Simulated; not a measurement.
# Timings for CH10GeN2Si: PBE, CCSD(T) and more

CH10GeN2Si (SMILES C[SiH](N)[GeH2][NH2]) has 15 atoms, and is taken here as neutral and with spin multiplicity 1. A run at the CCSD(T)/def2-TZVPP level (323 basis functions) needed 15 s, on one NVIDIA H100 GPU and 2 threads of an AMD EPYC 7R13 (Zen 3). Every run below took under a minute.

Neighbour distances include: Ge–Si 2.39 Å, Ge–N 1.86 Å, Si–N 1.73 Å, Si–C 1.87 Å. Single points, computed with an electronic-structure code. Each one ran with one NVIDIA H100 GPU and 2 threads of an AMD EPYC 7R13 (Zen 3).

| Method | Basis | Energy (hartree) | Correlation energy (hartree) | HOMO–LUMO gap (eV) | Dipole (D) | Wall time | Notes |
| --- | --- | --- | --- | --- | --- | --- | --- |
| PBE-D4 | def2-TZVPP (323 functions) | −2519.59445 | – | 4.49 | 2.12 | 14 s | also forces |
| r²SCAN-D4 | def2-TZVPP (323 functions) | −2520.13086 | – | 5.10 | 2.22 | 14 s | also forces |
| B3LYP-D4 | def2-TZVPP (323 functions) | −2520.34724 | – | 6.11 | 2.25 | 8.0 s | also forces |
| PBE0-D4 | def2-TZVPP (323 functions) | −2519.69653 | – | 6.55 | – | 8.0 s |  |
| ωB97X-V | def2-TZVPP (323 functions) | −2519.97034 | – | 10.77 | – | 9.0 s |  |
| B2PLYP | def2-TZVPP (323 functions) | −2519.63053 | – | – | – | 6.0 s | 17 frozen orbitals |
| MP2 | def2-QZVPP (630 functions) | −2518.39017 | −1.31462 | – | – | 14 s | 17 frozen orbitals |
| CCSD(T) | def2-TZVPP (323 functions) | −2518.10562 | −1.08887 | – | – | 15 s | 17 frozen orbitals |

No ratio to PBE-D4/def2-TZVPP is drawn for the higher levels, because of different settings or a GPU on a shared host.

The CCSD(T)/def2-TZVPP run was launched with `dft run in.yaml --threads 2 --pin off --events-out ev --progress --plain --max-ram 32768MiB --backend cuda --devices 0, --max-vram 18GiB`.

Each time is the wall time of a single run on a shared host, where other jobs can slow it. Other jobs may have used the GPU too. The program was a development build of December 2026, and later builds may differ in speed. Unless noted, its times include a search for a lower state from other starts. Results belong to these settings; their convergence is not shown here.
